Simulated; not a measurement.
# The cost of calculations on C4H8GaN

C4H8GaN has 14 atoms, and is taken here as neutral and with spin multiplicity 1. A run at the r²SCAN-D4/def2-SVP level (142 basis functions) took 1.7 s, on 2 threads of an Intel Xeon 6975P-C (Granite Rapids). Every run below took under ten seconds.

Neighbour distances include: Ga–C 2.02 to 2.20 Å, C–N 1.17 Å, C–C 1.41 to 1.53 Å, Ga–H 1.56 Å. Single points, computed with an electronic-structure code. Hardware for each run: 2 threads of an Intel Xeon 6975P-C (Granite Rapids).

| Method | Basis | Energy (hartree) | HOMO–LUMO gap (eV) | Wall time | Notes |
| --- | --- | --- | --- | --- | --- |
| r²SCAN-D4 | def2-SVP (142 functions) | −2136.27455 | 5.50 | 1.7 s | no search from other starts |
| HF | STO-3G (51 functions) | −2108.85242 | – | 0.28 s |  |

No cost ratio is given, since the runs differ in settings.

The r²SCAN-D4/def2-SVP run was launched with `dft run input.yaml --threads 2 --pin off --max-ram 5220MiB --events-out events.jsonl --progress --plain --runs-dir runs`.

Times are wall-clock times, each measured once on a shared host, where other jobs can slow it. The program was a development build of December 2026, and later builds may differ in speed. Unless noted, its times include a search for a lower state from other starts. The results hold for the settings shown, and need not be converged.
